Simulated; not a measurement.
# What PBE and r²SCAN cost for ScBSb3

The system is a crystal of composition ScBSb3. A run at the r²SCAN level (10 atoms, 6×6×6 k mesh) needed 72 s, on 1 thread of an Arm Neoverse V2.

Cell: 10 atoms, space group R-3c, edges of 6.076 Å, angles of 92.7°, 22.35 Å³ per atom. Single points with forces and stress, computed with an electronic-structure code. Settings: a 6×6×6 k mesh; no spin polarisation. Hardware for each run: 1 thread of an Arm Neoverse V2.
- PBE (plane waves to 420 eV with PAW): 34 s; no gap, pressure 0.0 GPa, largest force 0.005 eV/Å
- r²SCAN (plane waves to 500 eV with PAW): 72 s; no gap, pressure −0.8 GPa, largest force 0.196 eV/Å

No ratio is drawn from the two times, since the runs differ in settings.

The r²SCAN run was launched with `dft run input.yaml --threads 1 --pin off --max-ram 2560MiB --backend cpu --events-out ev --progress --plain --runs-dir out`.

Times are wall-clock times, each measured once on a shared host, where other jobs can slow it. The program was a development build of December 2026, and later builds may differ in speed. Results belong to these settings; their convergence is not shown here.
